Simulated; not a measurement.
# What PBE and r²SCAN cost for Ga2O

The system is a crystal of composition Ga2O. A run at the r²SCAN level (6 atoms, 10×10×10 k mesh) finished in 2.6 min, on 1 thread of an AMD EPYC 9R45 (Zen 5). Every run below took under five minutes.

Cell: 6 atoms, space group Ibam, edges of 5.362 Å, angles of 129.7°, 83.3° and 118.5°, 16.67 Å³ per atom. Single points with forces, stress, bands on a path, DOS, Bader charges, populations and fields on a grid, computed with an electronic-structure code. Settings: a 10×10×10 k mesh; no spin polarisation. Each run used 1 thread of an AMD EPYC 9R45 (Zen 5).
- PBE (plane waves to 420 eV with PAW): 1.8 min; no gap, pressure 0.0 GPa, largest force 0.003 eV/Å
- r²SCAN (plane waves to 500 eV with PAW): 2.6 min; no gap, pressure −4.2 GPa, largest force 0.330 eV/Å

No cost ratio is given, since the runs differ in settings.

The r²SCAN run was launched with `dft run input.yaml --threads 1 --pin off --max-ram 2560MiB --backend cpu --events-out ev --progress --plain --runs-dir out`.

Times are wall-clock times, each measured once on a host shared with other jobs, which makes it rough. The times of the program are those of a development build of December 2026. The results hold for the settings shown, and need not be converged.
